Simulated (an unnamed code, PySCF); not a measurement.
C2H8BN

```xyz
12

B     0.6985    1.5357    1.1897
N    -0.5738    1.2557    0.6824
H    -0.9329    0.3216    0.5825
C     1.6384    0.3492    1.6349
C     1.1766    3.0345    1.3101
H    -1.2152    1.9698    0.3822
H     1.1997   -0.6439    1.5038
H     2.5808    0.3733    1.0769
H     1.9169    0.4534    2.6893
H     1.4314    3.2753    2.3480
H     2.0957    3.1938    0.7359
H     0.4408    3.7684    0.9700
```

Geometry: PBE0-D4/def2-TZVP.

Computed with PySCF, PBE0/def2-SVP.

[The picture that belongs here is missing.]

Figure 1. (a) electron density; (b) electron localisation function on the plane of atoms H3, N2 and H6. Grey discs cover the atomic cores in the ELF map.

Q: Read the bonding off the picture.

A:
- The plane passes through B, N, H and C nuclei.
- B–N (1.40 Å): ρ is about 1.9 e/Å³ halfway; the ELF peaks at about 0.95 between the atoms, as expected for a polar covalent bond.
- C–B (1.58 Å): the density is about 1.4 e/Å³ at the midpoint; the ELF peaks at about 1 between the atoms, as expected for localised, shared-pair bonding.
- N–H (1.01 Å): ρ at the midpoint is about 2.8 e/Å³; the ELF climbs to about 1 towards the hydrogen, as it does in any bond to H; an ordinary covalent bond to hydrogen.
- C–H (1.09 Å): the density is about 1.9 e/Å³ at the midpoint; the ELF climbs to about 1 towards the hydrogen: a covalent bond by its length.

[The picture that belongs here is missing.]

Figure 2. Isosurface of the ELF at 0.85 (green), seen from one side. Only the valence region is drawn (cores and ρ < 0.01 e/Å³ removed).

Q: Where are the electrons localised?

A: The ELF exceeds this value in two regions between bonded B–C atoms (shared pairs), one region between bonded B–N atoms (shared pairs) and eight regions around hydrogen nuclei.

[The picture that belongs here is missing.]

Figure 3. The molecular electrostatic potential painted on the density surface at 0.002 e/bohr³, seen across its widest extent and from behind; the colour scale runs from red (negative) to blue (positive). The bare structure is drawn below in the same view.

Q: Describe the electrostatic potential map.

A: The most negative region (about −0.7 V, or −16 kcal/mol for a unit charge) lies over N2, the most positive (about +1.6 V, or +37 kcal/mol for a unit charge) over H3 and H6.

Q: What dipole moment does the calculation give?

A: Its dipole moment is 1.42 D.

Cost: the wB97M-V/def2-TZVPP run behind this (12 atoms in its input) took 3.1 s of wall time on one NVIDIA H100 GPU, with 6 threads (processor not recorded). The GPU was shared, and the program was a development build of the unnamed code.
